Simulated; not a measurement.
# What PBE and r²SCAN cost for Ta5Ru4

The system is a slab of composition Ta5Ru4. A run at the r²SCAN level (9 atoms, 11×11×1 k mesh) finished in 28 s, on 4 threads of an Arm Neoverse V1.

Cell: 9 atoms, edges of 3.174, 3.174 and 27.695 Å, angles of 90°. Single points with forces and stress, computed with an electronic-structure code. Settings: an 11×11×1 k mesh; no spin polarisation. Each run used 4 threads of an Arm Neoverse V1.
- PBE (plane waves to 420 eV with PAW): 14 s; no gap, largest force 0.576 eV/Å
- r²SCAN (plane waves to 500 eV with PAW): 28 s; no gap, largest force 0.679 eV/Å

No ratio is drawn from the two times, since the runs differ in settings. The forces show that the atoms are well away from equilibrium.

Another structure of this composition, at the start: 9 atoms, edges of 3.155, 3.155 and 27.619 Å, angles of 90°. Relaxation of the atoms, computed with an electronic-structure code. Further output: fields on a grid. Settings: plane waves to 500 eV with PAW; an 11×11×1 k mesh; no spin polarisation. r²SCAN took 6.2 min on 2 threads of an Intel Xeon Platinum 8259CL (Cascade Lake). Result: no gap.

The r²SCAN (single point) run was launched with `dft run input.yaml --threads 4 --pin off --max-ram 9216MiB --backend cpu --events-out ev --progress --plain --runs-dir out`.

Each time is the wall time of a single run on a shared host, where other jobs can slow it. The times of the program are those of a development build of December 2026. The results hold for the settings shown, and need not be converged.
